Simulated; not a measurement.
# The cost of calculations on Sn3Si3N8

The system is a crystal of composition Sn3Si3N8. A run at the HSE06 level (14 atoms, 2×4×2 k mesh) finished in 33 s, on one NVIDIA H100 GPU and 2 threads of an AMD EPYC 7R13 (Zen 3). Every run below took under a minute.

Cell: 14 atoms, space group Pm, edges of 8.018, 3.156 and 8.464 Å, angles of 90°, 121.9° and 90°, 12.99 Å³ per atom. Single points with forces, stress and bands on a path, computed with an electronic-structure code. Settings: no spin polarisation. Each one ran with one NVIDIA H100 GPU and 2 threads of an AMD EPYC 7R13 (Zen 3).
- PBE (plane waves to 420 eV with PAW; 4×8×4 mesh): 5.0 s; gap 1.47 eV, pressure 4.9 GPa, largest force 0.310 eV/Å
- r²SCAN (plane waves to 500 eV with PAW; 4×8×4 mesh): 5.8 s; gap 1.86 eV, pressure 0.0 GPa, largest force 0.002 eV/Å
- HSE06 (plane waves to 420 eV with PAW; 2×4×2 mesh; also fields on a grid): 33 s; gap 2.75 eV, pressure −1.5 GPa, largest force 0.254 eV/Å
- PBE0 (plane waves to 420 eV with PAW; 2×4×2 mesh): 39 s; gap 3.48 eV, pressure −1.6 GPa, largest force 0.264 eV/Å

No ratio to PBE is drawn for r²SCAN, HSE06 or PBE0, since the runs differ in settings.

Starting cell: 14 atoms, space group Pm, edges of 8.079, 3.180 and 8.527 Å, angles of 90°, 122° and 90°, 13.27 Å³ per atom. Relaxation of cell and atoms, run with an electronic-structure code. Settings: plane waves to 500 eV with PAW; a 4×8×4 k mesh; no spin polarisation. r²SCAN took 19 s on one NVIDIA H100 GPU and 2 threads of an AMD EPYC 7R13 (Zen 3). Result: relaxed volume 12.99 Å³/atom, gap 1.86 eV.

Each time is the wall time of a single run on a shared host, where other jobs can slow it. Other jobs may have used the GPU too. The program was a development build of December 2026, and later builds may differ in speed. Gaps are read on the k mesh, which can miss the band edges. Results belong to these settings; their convergence is not shown here.
